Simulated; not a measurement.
# C2H6CaSn: results and run times by method

C2H6CaSn has 10 atoms, and is taken here as neutral and with spin multiplicity 1. A run at the CCSD(T)/def2-SVP level (108 basis functions) took 19 s, on 2 threads of an Arm Neoverse V1.

Neighbour distances include: Ca–Sn 2.96 Å, Sn–C 2.37 Å, Ca–C 2.30 to 2.67 Å, C–C 1.53 Å. Single points, run with an electronic-structure code. Settings: core potential. Each one ran with 2 threads of an Arm Neoverse V1.
- MP2 (def2-TZVPP, 232 functions; 11 frozen orbitals): 9.0 s; energy −970.22180 hartree, correlation energy −0.91152 hartree
- CCSD(T) (def2-SVP, 108 functions; 11 frozen orbitals): 19 s; energy −969.73952 hartree, correlation energy −0.60917 hartree

No ratio is drawn from the two times, since the runs differ in settings.

Another geometry was used too. Neighbour distances include: Ca–Sn 3.17 Å, Sn–C 2.29 Å, Ca–C 2.31 to 2.91 Å, C–C 1.52 Å. Single point, computed with an electronic-structure code. Settings: def2-SVP (108 functions); no search from other starts; core potential. r²SCAN-D4 took 3.0 s on 2 threads of an Arm Neoverse V1. Result: energy −971.51293 hartree.

The CCSD(T)/def2-SVP run was launched with `dft run input.yaml --threads 2 --pin off --max-ram 4350MiB --events-out events.jsonl --progress --plain --runs-dir runs`.

Times are wall-clock times, each measured once on a host shared with other jobs, which makes it rough. The program was a development build of December 2026, and later builds may differ in speed. Unless noted, its times include a search for a lower state from other starts. The results hold for the settings shown, and need not be converged.
